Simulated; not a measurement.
# The cost of calculations on CH3AlCl2

CH3AlCl2 has 7 atoms, and is taken here as neutral and with spin multiplicity 3, which need not be its ground state. A run at the PBE0-D4/def2-TZVP level (160 basis functions) took 3.6 s, on 4 threads of an Arm Neoverse V2. Every run below took under ten seconds.

Neighbour distances: Al–Cl 2.10 Å, Al–C 1.93 Å, C–H 1.10 Å. Single points, run with an electronic-structure code. Settings: def2-TZVP (160 functions); unrestricted; no search from other starts. Each one ran with 4 threads of an Arm Neoverse V2.
- PBE-D4 (started from an earlier run): 4.3 s; energy −1202.16974 hartree
- r²SCAN-D4 (started from an earlier run): 9.5 s; energy −1202.62211 hartree
- PBE0-D4: 3.6 s; energy −1202.25994 hartree

No ratio to PBE-D4 is drawn for r²SCAN-D4 or PBE0-D4, because of different settings or a start from an earlier run.

The PBE0-D4 run was launched with `dft run in.yaml --threads 4 --pin off --events-out ev --progress --plain --max-ram 3916MiB`.

Each time is the wall time of a single run on a shared host, where other jobs can slow it. The program was a development build of December 2026, and later builds may differ in speed. Results belong to these settings; their convergence is not shown here.
